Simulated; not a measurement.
# The cost of calculations on La16HO23

The system is a supercell of composition La16HO23. A run at the HSE06 level (40 atoms, 1×1×1 shifted k mesh) finished in 3.4 min, on 8 threads of an Intel Xeon Platinum 8488C (Sapphire Rapids), building on an earlier run.

Cell: 40 atoms, edges of 7.881, 7.881 and 12.376 Å, angles of 90°, 90° and 120°, 16.64 Å³ per atom. Single points with forces, run with an electronic-structure code. Settings: a 1×1×1 shifted k mesh; spin-polarised; total moment held. Hardware for each run: 8 threads of an Intel Xeon Platinum 8488C (Sapphire Rapids).

| Method | Basis | Gap (eV) | Largest force (eV/Å) | Net moment (μB) | Wall time | Notes |
| --- | --- | --- | --- | --- | --- | --- |
| PBE | PAW (an earlier set), 550 eV | 0.39 | 0.029 | 1.00 | 14 s |  |
| r²SCAN | PAW (an earlier set), 500 eV | 0.47 | 0.086 | 1.00 | 26 s |  |
| HSE06 | PAW (an earlier set), 420 eV | 0.93 | 0.349 | 1.00 | 3.4 min | started from an earlier run; also populations, field gradients and analysis of states |

No ratio to PBE is drawn for r²SCAN or HSE06, since the runs differ in settings. At one k point in this cell, the results of HSE06 may be off.

The HSE06 run was launched with `dft run input.yaml --threads 8 --pin off --max-ram 18841MiB --backend cpu --events-out ev --progress --plain --runs-dir out`.

Each time is the wall time of a single run on a host shared with other jobs, which makes it rough. The times of the program are those of a development build of December 2026. With spin, its times can include a search for a lower state. Gaps lie between the cell's highest filled and lowest empty level on the k mesh. The 1×1×1 mesh is coarse, and a denser one would cost more. Results belong to these settings; their convergence is not shown here.
